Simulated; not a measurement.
# GaAl15O23: results and run times by method

The system is a supercell of composition GaAl15O23 with a charge of +2 per cell. A run at the HSE06 level (39 atoms, 1×1×1 shifted k mesh) finished in 9.2 s, on 8 threads of an Intel Xeon 6975P-C (Granite Rapids). Every run below took under ten seconds.

Cell: 39 atoms, edges of 5.181, 10.361 and 10.361 Å, angles of 55.3°, 8.98 Å³ per atom. Single points with forces, run with an electronic-structure code. Settings: no spin polarisation. Each one ran with 8 threads of an Intel Xeon 6975P-C (Granite Rapids).

| Method | Basis | k mesh | Gap (eV) | Largest force (eV/Å) | Wall time |
| --- | --- | --- | --- | --- | --- |
| LDA | PAW (an earlier set), 420 eV | 1×1×1 shifted | 3.67 | 0.223 | 1.0 s |
| PBE | PAW (an earlier set), 420 eV | 2×2×2 shifted | 3.78 | 0.026 | 2.3 s |
| r²SCAN | PAW (an earlier set), 500 eV | 1×1×1 shifted | 4.22 | 0.204 | 1.9 s |
| HSE06 | PAW (an earlier set), 420 eV | 1×1×1 shifted | 5.33 | 0.367 | 9.2 s |

On like hardware and at like settings, HSE06 took about 9.2 times as long as LDA. No ratio to LDA is drawn for r²SCAN, since the runs differ in settings. From LDA to HSE06 the gap goes from 3.67 to 5.33 eV.

The HSE06 run was launched with `dft run input.yaml --threads 8 --pin off --max-ram 18841MiB --backend cpu --events-out ev --progress --plain --runs-dir out`.

Each time is the wall time of a single run on a host shared with other jobs, which makes it rough. The program was a development build of December 2026, and later builds may differ in speed. Gaps lie between the cell's highest filled and lowest empty level on the k mesh. The 1×1×1 and 2×2×2 meshes are coarse, and a denser one would cost more. Results belong to these settings; their convergence is not shown here.
